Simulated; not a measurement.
Timings for C8H4N2: HF and r²SCAN

C8H4N2 (SMILES C#Cc1cccc(C#N)n1) has 14 atoms, and is taken here as neutral and with spin multiplicity 1. A run at the r²SCAN-D4/def2-SVP level (160 basis functions) needed 6.6 s, on 2 threads of an Intel Xeon at 2.5 GHz (Skylake/Cascade Lake). Every run below took under ten seconds.

Neighbour distances: C–N 1.15 to 1.33 Å, C–C 1.20 to 1.42 Å, C–H 1.05 to 1.08 Å. Single points, run with an electronic-structure code. Hardware for each run: 2 threads of an Intel Xeon at 2.5 GHz (Skylake/Cascade Lake).

Method     Basis                     Energy (hartree)  HOMO–LUMO gap (eV)  Wall time  Notes
r²SCAN-D4  def2-SVP (160 functions)  −416.11548        4.13                6.6 s      no search from other starts
HF         STO-3G (54 functions)     −408.90848        –                   1.1 s

No ratio is drawn from the two times, since the runs differ in settings.

The r²SCAN-D4/def2-SVP run was launched with:
    dft run input.yaml --threads 2 --pin off --max-ram 5220MiB --events-out events.jsonl --progress --plain --runs-dir runs

Each time is the wall time of a single run on a host shared with other jobs, which makes it rough. The times of the program are those of a development build of December 2026. Unless noted, its times include a search for a lower state from other starts. Results belong to these settings; their convergence is not shown here.
